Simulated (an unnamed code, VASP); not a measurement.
Timings for Mo18S35: PBE, PBE0 and more

The system is a supercell of composition Mo18S35 with a charge of +2 per cell. A run at the PBE0 level (53 atoms, 1×1×1 k mesh) needed 17 min in VASP, on one NVIDIA H100 GPU and 4 MPI ranks on an AMD EPYC 7R13 (Zen 3).

Cell: 53 atoms, edges of 9.367, 9.367 and 12.080 Å, angles of 90°, 90° and 120°, 17.32 Å³ per atom. Single points with forces and stress, computed with VASP 6.6.1. Settings: plane waves to 400 eV with PAW (Mo_sv, S); a 1×1×1 k mesh; no spin polarisation.

Method  Largest force (eV/Å)  Wall time  Hardware                                              Notes
PBE     0.015                 4.6 min    1 MPI rank, Intel Xeon (Emerald Rapids)
PBE0    0.576                 17 min     1 × NVIDIA H100 + 4 MPI ranks, AMD EPYC 7R13 (Zen 3)  PRECFOCK = Fast

No ratio is drawn from the two times, since the runs differ in hardware and settings. The time of PBE0 includes a first step with PBE, which took 4.1 min. A busy host probably lengthened the run of PBE0.

Another structure of this composition: 53 atoms, edges of 9.367, 9.367 and 12.083 Å, angles of 90°, 90° and 120°, 17.32 Å³ per atom. Single points with forces, computed with the unnamed code. Settings: no spin polarisation. Hardware for each run: one NVIDIA H100 GPU and 2 threads of an AMD EPYC 7R13 (Zen 3).

Method  Basis                         k mesh         Gap (eV)  Largest force (eV/Å)
PBE     PAW (an earlier set), 420 eV  2×2×2 shifted  none      0.394
r²SCAN  PAW (an earlier set), 500 eV  1×1×1 shifted  0.10      0.223

Each step of the PBE0 run was launched with:
    mpirun -np 4 vasp_gam > vasp.out

Each time is the wall time of a single run on a host shared with other jobs, which makes it rough. Other jobs may have used the GPU too. The unnamed code was a development build of December 2026. Gaps lie between the cell's highest filled and lowest empty level on the k mesh. The 1×1×1 mesh is coarse, and a denser one would cost more. The results hold for the settings shown, and need not be converged.
